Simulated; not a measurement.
Timings for Ge2SiH8O: r²SCAN, CCSD(T) and more

Ge2SiH8O (SMILES O[SiH2][GeH2][GeH3]) has 12 atoms, and is taken here as neutral and with spin multiplicity 1. A run at the CCSD(T)/def2-SVP level (136 basis functions) finished in 44 s, on 2 threads of an Intel Xeon at 2.5 GHz (Skylake/Cascade Lake). Every run below took under a minute.

Neighbour distances include: Ge–Ge 2.42 Å, Ge–Si 2.38 Å, Si–O 1.67 Å, Ge–H 1.54 Å. Single points, run with an electronic-structure code. Each one ran with 2 threads of an Intel Xeon at 2.5 GHz (Skylake/Cascade Lake).

Method   Basis                       Energy (hartree)  Correlation energy (hartree)  Wall time  Notes
MP2      def2-TZVPP (281 functions)  −4520.17745       −0.89623                      24 s       24 frozen orbitals
CCSD(T)  def2-SVP (136 functions)    −4519.36704       −0.82135                      44 s       24 frozen orbitals

No ratio is drawn from the two times, since the runs differ in settings.

Another geometry was used too. Neighbour distances include: Ge–Ge 2.38 Å, Ge–Si 2.35 Å, Si–O 1.62 Å, Ge–H 1.50 to 1.52 Å. Single point, run with an electronic-structure code. Settings: def2-SVP (136 functions); no search from other starts. r²SCAN-D4 took 4.5 s on 2 threads of an Intel Xeon at 2.5 GHz (Skylake/Cascade Lake). Result: energy −4522.81381 hartree, HOMO–LUMO gap 6.01 eV.

The CCSD(T)/def2-SVP run was launched with:
    dft run input.yaml --threads 2 --pin off --max-ram 5220MiB --events-out events.jsonl --progress --plain --runs-dir runs

Each time is the wall time of a single run on a shared host, where other jobs can slow it. The program was a development build of December 2026, and later builds may differ in speed. Unless noted, its times include a search for a lower state from other starts. The results hold for the settings shown, and need not be converged.
